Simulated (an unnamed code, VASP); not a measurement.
# Timings for Be: PBE, B3LYP and more

The system is a crystal of composition Be. A run at the B3LYP-D4 level (1 atom, 11×11×11 k mesh) took 4.0 min in VASP, with 1 MPI rank on an Intel Xeon Platinum 8259CL (Cascade Lake).

Cell: 1 atom, space group Im-3m, edges of 2.170 Å, angles of 109.5°, 7.87 Å³ per atom. Single points, computed with VASP 6.6.1. Settings: plane waves to 520 eV with PAW (Be); no spin polarisation.

| Method | k mesh | Gap (eV) | Pressure (GPa) | Wall time | Hardware | Notes |
| --- | --- | --- | --- | --- | --- | --- |
| PBE | 23×23×23 | none | −0.7 | 26 s | 1 MPI rank, AMD EPYC 7R13 (Zen 3) | also field gradients |
| PBEsol | 23×23×23 | none | −1.6 | 35 s | 1 MPI rank, AMD EPYC 7R13 (Zen 3) | also field gradients |
| r²SCAN | 23×23×23 | none | −0.7 | 76 s | 1 MPI rank, AMD EPYC 7R13 (Zen 3) | also field gradients |
| B3LYP-D4 | 11×11×11 | none | −5.8 | 4.0 min | 1 MPI rank, Intel Xeon Platinum 8259CL (Cascade Lake) |  |
| HSE06 | 8×8×8 | none | −1.5 | 3.0 min | 1 MPI rank, Intel Xeon Platinum 8259CL (Cascade Lake) |  |
| PBE0-D4 | 11×11×11 | none | −3.8 | 13 min | 1 MPI rank, AMD EPYC 7R43 (Zen 3) |  |

No ratio to PBE is drawn for the higher levels, because of different hardware or settings or possibly different loads on the hosts. The times of r²SCAN, B3LYP-D4, HSE06 and PBE0-D4 include a first step with PBE, which took 12 s, 1.7 s, 3.5 s and 3.0 s.

Starting cell: 1 atom, space group Pm-3m, edges of 2.062 Å, angles of 90°, 8.76 Å³ per atom. Relaxations of cell and atoms, run with the unnamed code. Settings: a 15×15×15 k mesh; no spin polarisation.

| Method | Basis | Relaxed volume (Å³/atom) | Gap (eV) | Hardware |
| --- | --- | --- | --- | --- |
| RPBE | PAW (another set), 420 eV | 10.53 | none | 2 threads, Arm Neoverse V1 |
| r²SCAN | PAW (another set), 500 eV | 10.24 | none | 1 thread, Intel Xeon Platinum 8259CL (Cascade Lake) |

Each step of the B3LYP-D4 run was launched with `mpirun -np 1 vasp_std > vasp.out`.

Each time is the wall time of a single run on a host shared with other jobs, which makes it rough. Results belong to these settings; their convergence is not shown here.
